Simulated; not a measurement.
The cost of calculations on HS

HS has 2 atoms, and is taken here as neutral and with spin multiplicity 2. A run at the CCSDT(Q)/aug-cc-pVDZ level (36 basis functions) finished in 38 s, on 1 thread of an Intel Xeon at 2.5 GHz.

No bond of normal length joins S and H, which come within 1.95 Å. Single points, run with an electronic-structure code. Settings: aug-cc-pVDZ (36 functions); unrestricted. Hardware for each run: 1 thread of an Intel Xeon at 2.5 GHz.

Method    Energy (hartree)  Correlation energy (hartree)  Wall time  Notes
PBE       −398.50731        –                             7.5 s
B97M-V    −398.57461        –                             7.5 s
r²SCAN    −398.64878        –                             7.6 s
HF        −398.02132        –                             3.5 s
B3LYP     −398.70027        –                             2.7 s
PBE0      −398.53562        –                             3.1 s
ωB97M-V   −398.64824        –                             8.0 s
PBE-QIDH  −398.43149        –                             3.4 s      5 frozen orbitals
RPA@PBE   −398.25117        −0.25054                      6.0 s      5 frozen orbitals
CCSD(T)   −398.17321        −0.15189                      22 s       5 frozen orbitals
CCSDT(Q)  −398.17528        −0.15396                      38 s       5 frozen orbitals

No ratio to PBE is drawn for the higher levels, because of searches for a lower state. ⟨S²⟩ of the unrestricted determinant reaches 1.20, against 0.75 for a pure spin state. CCSDT(Q) lies 2.07 millihartree below CCSD(T). The T1 diagnostic reaches 0.089, so coupled cluster is less dependable here than usual. A busy host probably lengthened these runs.

The CCSDT(Q) run was launched with:
    dft run in.yaml --threads 1 --pin off --events-out ev --progress --plain --max-ram 2393MiB

Times are wall-clock times, each measured once on a shared host, where other jobs can slow it. The program was a development build of December 2026, and later builds may differ in speed. Unless noted, its times include a search for a lower state from other starts. Results belong to these settings; their convergence is not shown here.
